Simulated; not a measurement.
# C3H4CuIN2 at 8 levels of theory: results, times and hardware

C3H4CuIN2 has 11 atoms, and is taken here as neutral and with spin multiplicity 1. A run at the CCSD(T)/def2-SVP level (147 basis functions) finished in 48 s, on 4 threads of an Arm Neoverse V2, building on an earlier run. Every run below took under a minute.

Neighbour distances include: Cu–I 2.42 Å, Cu–C 1.87 Å, C–N 1.37 to 1.39 Å, C–C 1.37 Å. Single points, computed with an electronic-structure code. Settings: no search from other starts; core potential; started from an earlier run. Each one ran with 4 threads of an Arm Neoverse V2.

| Method | Basis | Energy (hartree) | Correlation energy (hartree) | HOMO–LUMO gap (eV) | Dipole (D) | Wall time | Notes |
| --- | --- | --- | --- | --- | --- | --- | --- |
| LDA | def2-TZVP (274 functions) | −2159.53455 | – | 2.97 | – | 2.1 s |  |
| PBE-D4 | def2-TZVP (274 functions) | −2164.12153 | – | 3.03 | 10.65 | 4.2 s | also forces |
| r²SCAN-D4 | def2-TZVP (274 functions) | −2164.61605 | – | 3.40 | – | 7.5 s |  |
| HF | def2-TZVP (274 functions) | −2160.57054 | – | 10.27 | – | 7.0 s |  |
| PBE0-D4 | def2-TZVP (274 functions) | −2164.14621 | – | 4.96 | – | 6.5 s |  |
| ωB97M-V | def2-TZVP (274 functions) | −2164.44292 | – | 9.11 | – | 17 s |  |
| MP2 | def2-TZVP (274 functions) | −2162.38981 | −1.81924 | – | – | 7.5 s | 18 frozen orbitals |
| CCSD(T) | def2-SVP (147 functions) | −2161.28995 | −1.20432 | – | – | 48 s | 18 frozen orbitals |

No ratio to PBE-D4/def2-TZVP is drawn for the higher levels, since the runs differ in settings.

The CCSD(T)/def2-SVP run was launched with `dft run in.yaml --threads 4 --pin off --events-out ev --progress --plain --max-ram 4787MiB`.

Times are wall-clock times, each measured once on a host shared with other jobs, which makes it rough. The times of the program are those of a development build of December 2026. The results hold for the settings shown, and need not be converged.
